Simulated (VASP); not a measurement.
The cost of calculations on Mg3Zn2O3

The system is a crystal of composition Mg3Zn2O3. A run at the r²SCAN level (8 atoms, 12×12×4 k mesh) needed 22 min in VASP, with 1 MPI rank on an AMD EPYC (Zen 5).

Cell: 8 atoms, space group P3m1, edges of 3.025, 3.025 and 11.766 Å, angles of 90°, 90° and 120°, 11.66 Å³ per atom. Single points with forces and stress, computed with VASP 6.6.1. Settings: a 12×12×4 k mesh; no spin polarisation.

Method  Basis                    Gap (eV)  Pressure (GPa)  Largest force (eV/Å)  Wall time  Hardware                           Notes
PBE     PAW (Mg, O, Zn), 520 eV  0.14      −0.3            0.049                 6.5 min    1 MPI rank, AMD EPYC 7R43 (Zen 3)  also fields on a grid
r²SCAN  PAW (Mg, O, Zn), 660 eV  0.20      −5.2            0.179                 22 min     1 MPI rank, AMD EPYC (Zen 5)

No ratio is drawn from the two times, since the runs differ in hardware and settings. The time of r²SCAN includes a first step with PBE, which took 5.0 min.

Each step of the r²SCAN run was launched with:
    mpirun -np 1 vasp_std > vasp.out

Each time is the wall time of a single run on a host shared with other jobs, which makes it rough. Gaps are read on the k mesh, which can miss the band edges. The results hold for the settings shown, and need not be converged.
